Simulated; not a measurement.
# Timings for C8H19In: PBE, RPA@PBE and more

C8H19In has 28 atoms, and is taken here as neutral and with spin multiplicity 1. A run at the RPA@PBE/def2-SVP level (233 basis functions) finished in 12 s, on 4 threads of an Arm Neoverse V2, building on an earlier run. Every run below took under a minute.

Neighbour distances: In–C 2.20 to 2.21 Å, C–C 1.53 Å, C–H 1.10 to 1.11 Å. Single points, computed with an electronic-structure code. Settings: no search from other starts. Hardware for each run: 4 threads of an Arm Neoverse V2.

| Method | Basis | Energy (hartree) | Correlation energy (hartree) | HOMO–LUMO gap (eV) | Wall time | Notes |
| --- | --- | --- | --- | --- | --- | --- |
| PBE-D4 | def2-SVP (233 functions) | −505.72339 | – | 3.58 | 3.5 s | core potential; started from an earlier run |
| r²SCAN-D4 | def2-TZVP (412 functions) | −506.38705 | – | 3.98 | 13 s | core potential; started from an earlier run |
| HF | STO-3G (86 functions) | −5993.23376 | – | 13.26 | 0.80 s |  |
| PBE0-D4 | def2-SVP (233 functions) | −505.79474 | – | 5.45 | 6.0 s | core potential; started from an earlier run |
| MP2 | def2-SVP (233 functions) | −504.21213 | −1.26406 | – | 5.5 s | 12 frozen orbitals; core potential; started from an earlier run |
| RPA@PBE | def2-SVP (233 functions) | −505.01417 | −2.13940 | – | 12 s | 12 frozen orbitals; core potential; started from an earlier run |

No ratio to PBE-D4/def2-SVP is drawn for the higher levels, because of different settings or a start from an earlier run.

The RPA@PBE/def2-SVP run was launched with `dft run in.yaml --threads 4 --pin off --events-out ev --progress --plain --max-ram 6963MiB`.

Times are wall-clock times, each measured once on a host shared with other jobs, which makes it rough. The times of the program are those of a development build of December 2026. The results hold for the settings shown, and need not be converged.
